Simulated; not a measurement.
# CH7BSi at 2 levels of theory: results, times and hardware

CH7BSi has 10 atoms, and is taken here with a charge of −1 and with spin multiplicity 2. A run at the B3LYP/def2-TZVP level (141 basis functions) finished in 5.7 s, on 1 thread of an Arm Neoverse V1. Every run below took under ten seconds.

Neighbour distances include: B–Si 1.97 Å, B–C 1.61 Å, Si–H 1.52 to 1.54 Å, C–H 1.11 Å. Single points, computed with an electronic-structure code. Settings: def2-TZVP (141 functions); unrestricted. Each one ran with 1 thread of an Arm Neoverse V1.
- PBE: 5.7 s; energy −356.40650 hartree
- B3LYP: 5.7 s; energy −356.70465 hartree

No ratio is drawn from the two times, because of searches for a lower state.

The B3LYP run was launched with `dft run molecule.yaml --threads 1 --pin off --max-ram 3480MiB --events-out events.jsonl --progress --plain --runs-dir runs`.

Each time is the wall time of a single run on a host shared with other jobs, which makes it rough. The program was a development build of December 2026, and later builds may differ in speed. Unless noted, its times include a search for a lower state from other starts. The results hold for the settings shown, and need not be converged.
